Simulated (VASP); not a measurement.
# What PBE and PBE0 cost for IrCu2HgS4

The system is a crystal of composition IrCu2HgS4. A run at the PBE0 level (8 atoms, 2×2×2 k mesh) finished in 15 min in VASP, with 1 MPI rank on an Intel Xeon Platinum 8375C (Ice Lake).

Starting cell: 8 atoms, space group I-42m, edges of 5.371, 5.371 and 6.406 Å, angles of 65.2°, 65.2° and 90°, 18.60 Å³ per atom. Relaxation of cell and atoms, computed with VASP 6.6.1. Settings: plane waves to 600 eV with PAW (Cu, Hg, Ir, S); a 6×6×6 k mesh; no spin polarisation. PBE took 40 min with 1 MPI rank on an AMD EPYC (Zen 5). Result: relaxed volume 20.33 Å³/atom, no gap.

The cell is the same as at the start above. Single point with forces, stress and fields on a grid, computed with VASP 6.6.1. Settings: plane waves to 520 eV with PAW (Cu, Hg, Ir, S); a 2×2×2 k mesh; no spin polarisation. PBE0 took 15 min with 1 MPI rank on an Intel Xeon Platinum 8375C (Ice Lake). Result: no gap, pressure 6.9 GPa, largest force 0.872 eV/Å.

The forces show that the atoms are well away from equilibrium. The time of PBE0 includes a first step with PBE, which took 29 s.

Each step of the PBE0 run was launched with `mpirun -np 1 vasp_std > vasp.out`.

Times are wall-clock times, each measured once on a host shared with other jobs, which makes it rough. The 2×2×2 mesh is coarse, and a denser one would cost more. The results hold for the settings shown, and need not be converged.
